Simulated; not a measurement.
Timings for Ga4As5: PBE, PBE0 and more

Ga4As5 has 9 atoms, and is taken here with a charge of −1 and with spin multiplicity 1. A run at the PBE0-D4/def2-SVP level (288 basis functions) finished in 69 s, on 4 threads of an Intel Xeon at 2.5 GHz, building on an earlier run. Every run below took under five minutes.

Neighbour distances: As–As 2.43 Å, Ga–As 2.29 to 2.93 Å, Ga–Ga 2.80 to 3.02 Å. Single points, run with an electronic-structure code. Settings: def2-SVP (288 functions); no search from other starts; started from an earlier run. Each one ran with 4 threads of an Intel Xeon at 2.5 GHz.

Method     Energy (hartree)  HOMO–LUMO gap (eV)  Wall time  Notes
PBE-D4     −18873.98987      0.97                17 s       also forces
r²SCAN-D4  −18876.75180      1.13                33 s
PBE0-D4    −18874.44190      2.20                69 s

No ratio to PBE-D4 is drawn for r²SCAN-D4 or PBE0-D4, since the runs differ in settings.

The PBE0-D4 run was launched with:
    dft run in.yaml --threads 4 --pin off --events-out ev --progress --plain --max-ram 6963MiB

Each time is the wall time of a single run on a host shared with other jobs, which makes it rough. The program was a development build of December 2026, and later builds may differ in speed. Results belong to these settings; their convergence is not shown here.
